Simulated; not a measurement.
NbMo: results and run times by method

The system is a crystal of composition NbMo. A relaxation of cell and atoms at the r²SCAN level (2 atoms, 20×20×12 k mesh) needed 5.2 min, on 1 thread of an Arm Neoverse V2. Every run below took under ten minutes.

Starting cell: 2 atoms, space group Cmmm, edges of 2.812, 2.812 and 4.525 Å, angles of 90°, 90° and 109.8°, 16.84 Å³ per atom. Relaxations of cell and atoms, computed with an electronic-structure code. Settings: a 20×20×12 k mesh; no spin polarisation.

Method  Basis        Relaxed volume (Å³/atom)  Gap (eV)  Wall time  Hardware
PBE     PAW, 420 eV  16.81                     none      1.7 min    1 thread, Arm Neoverse V1
r²SCAN  PAW, 500 eV  16.66                     none      5.2 min    1 thread, Arm Neoverse V2

No cost ratio is given, since the runs differ in hardware and settings.

The r²SCAN run was launched with:
    dft run input.yaml --threads 1 --pin off --max-ram 2560MiB --backend cpu --events-out ev --progress --plain --runs-dir out

Each time is the wall time of a single run on a host shared with other jobs, which makes it rough. The times of the program are those of a development build of December 2026. The results hold for the settings shown, and need not be converged.
